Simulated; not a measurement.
# How long does CCSD(T) take for CH4GeSn?

CH4GeSn has 7 atoms, and is taken here as neutral and with spin multiplicity 1. A run at the CCSD(T)/def2-TZVP level (153 basis functions) took 41 s, on 2 threads of an Intel Xeon at 2.7 GHz. Every run below took under a minute.

Neighbour distances include: Sn–Ge 2.44 Å, Ge–C 1.99 Å, Sn–H 2.08 Å, Ge–H 1.73 Å. Single points, run with an electronic-structure code. Settings: core potential. Hardware for each run: 2 threads of an Intel Xeon at 2.7 GHz.

| Method | Basis | Energy (hartree) | Correlation energy (hartree) | HOMO–LUMO gap (eV) | Dipole (D) | Wall time | Notes |
| --- | --- | --- | --- | --- | --- | --- | --- |
| PBE0 | def2-TZVPD (183 functions) | −2331.50054 | – | 3.22 | 0.62 | 6.3 s | also forces |
| CCSD(T) | def2-TZVP (153 functions) | −2329.66202 | −0.77716 | – | – | 41 s | 14 frozen orbitals |

No cost ratio is given, since the runs differ in settings.

The CCSD(T)/def2-TZVP run was launched with `dft run input.yaml --threads 2 --pin off --max-ram 4350MiB --events-out events.jsonl --progress --plain --runs-dir runs`.

Each time is the wall time of a single run on a shared host, where other jobs can slow it. The program was a development build of December 2026, and later builds may differ in speed. Unless noted, its times include a search for a lower state from other starts. Results belong to these settings; their convergence is not shown here.
